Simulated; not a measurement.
# How long does CCSD(T) take for CH4Si2?

CH4Si2 has 7 atoms, and is taken here as neutral and with spin multiplicity 1. A run at the CCSD(T)/def2-TZVPP level (171 basis functions) needed 15 s, on 2 threads of an Arm Neoverse V2. Every run below took under a minute.

Neighbour distances: Si–C 1.72 to 1.84 Å, Si–H 1.48 to 1.53 Å, C–H 1.09 Å. Single points, computed with an electronic-structure code. Settings: def2-TZVPP (171 functions). Hardware for each run: 2 threads of an Arm Neoverse V2.

| Method | Energy (hartree) | Correlation energy (hartree) | HOMO–LUMO gap (eV) | Wall time | Notes |
| --- | --- | --- | --- | --- | --- |
| PBE-D4 | −619.06968 | – | – | 1.4 s |  |
| r²SCAN-D4 | −619.33712 | – | – | 2.8 s |  |
| B3LYP-D4 | −619.47703 | – | – | 1.9 s |  |
| PBE0-D4 | −619.12642 | – | 3.43 | 1.8 s |  |
| ωB97M-V | −619.35492 | – | – | 6.5 s |  |
| CCSD(T) | −618.43536 | −0.44876 | – | 15 s | 11 frozen orbitals |

On like hardware and at like settings, r²SCAN-D4 took about 2.0 times as long as PBE-D4, ωB97M-V about 4.7 times and CCSD(T) about 10 times.

The CCSD(T) run was launched with `dft run in.yaml --threads 2 --pin off --events-out ev --progress --plain --max-ram 4352MiB`.

Times are wall-clock times, each measured once on a host shared with other jobs, which makes it rough. The times of the program are those of a development build of December 2026. Unless noted, its times include a search for a lower state from other starts. The results hold for the settings shown, and need not be converged.
